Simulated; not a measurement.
# Timings for C8H12Zr: PBE, PBE0 and more

C8H12Zr has 21 atoms, and is taken here with a charge of −1 and with spin multiplicity 2. A run at the PBE0-D4/def2-SVP level (203 basis functions) finished in 32 s, on 4 threads of an Arm Neoverse V1. Every run below took under a minute.

Neighbour distances: Zr–C 2.21 to 2.90 Å, C–C 1.36 Å, C–H 1.11 Å. Single points, run with an electronic-structure code. Settings: def2-SVP (203 functions); unrestricted; no search from other starts; core potential. Hardware for each run: 4 threads of an Arm Neoverse V1.

| Method | Energy (hartree) | Wall time | Notes |
| --- | --- | --- | --- |
| PBE-D4 | −358.36398 | 7.5 s | started from an earlier run |
| r²SCAN-D4 | −358.58729 | 20 s | started from an earlier run |
| PBE0-D4 | −358.36945 | 32 s |  |

No ratio to PBE-D4 is drawn for r²SCAN-D4 or PBE0-D4, because of different settings or a start from an earlier run. The highest filled level lies above zero in at least one run, where the extra charge is then held only by the finite basis.

The PBE0-D4 run was launched with `dft run in.yaml --threads 4 --pin off --events-out ev --progress --plain --max-ram 4787MiB`.

Times are wall-clock times, each measured once on a shared host, where other jobs can slow it. The program was a development build of December 2026, and later builds may differ in speed. Results belong to these settings; their convergence is not shown here.
